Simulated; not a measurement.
# Ga7AlO12 at 2 levels of theory: results, times and hardware

The system is a periodic cell of composition Ga7AlO12. A run at the r²SCAN level (120 atoms, 1×1×1 shifted k mesh) finished in 11 s, on one NVIDIA H100 GPU and 4 threads of an AMD EPYC 7R13 (Zen 3).

Cell: 120 atoms, space group P1, edges of 12.213, 9.083 and 11.575 Å, angles of 90°, 103.8° and 90°, 10.39 Å³ per atom. Single point with forces, populations and analysis of states, run with an electronic-structure code. Settings: plane waves to 500 eV with PAW; a 1×1×1 shifted k mesh; no spin polarisation; symmetry off. r²SCAN took 11 s on one NVIDIA H100 GPU and 4 threads of an AMD EPYC 7R13 (Zen 3). Result: gap 4.05 eV, largest force 0.128 eV/Å.

Starting cell: 120 atoms, space group P1, edges of 12.222, 9.096 and 11.579 Å, angles of 90°, 103.8° and 90°, 10.42 Å³ per atom. Relaxation of the atoms and part of the cell, computed with an electronic-structure code. Further output: populations. Settings: plane waves to 420 eV with PAW; a 1×1×1 shifted k mesh; no spin polarisation; symmetry off. PBEsol took 17 s on one NVIDIA H100 GPU and 4 threads of an AMD EPYC 7R13 (Zen 3). Result: relaxed volume 10.39 Å³/atom, gap 3.33 eV.

The r²SCAN run was launched with `dft run in.yaml --threads 4 --pin off --max-ram 42750MiB --runs-dir r --events-out ev --progress --plain --backend cuda --devices 0, --max-vram 37GiB`.

Times are wall-clock times, each measured once on a host shared with other jobs, which makes it rough. Other jobs may have used the GPU too. The times of the program are those of a development build of December 2026. Gaps are read on the k mesh, which can miss the band edges. The results hold for the settings shown, and need not be converged.
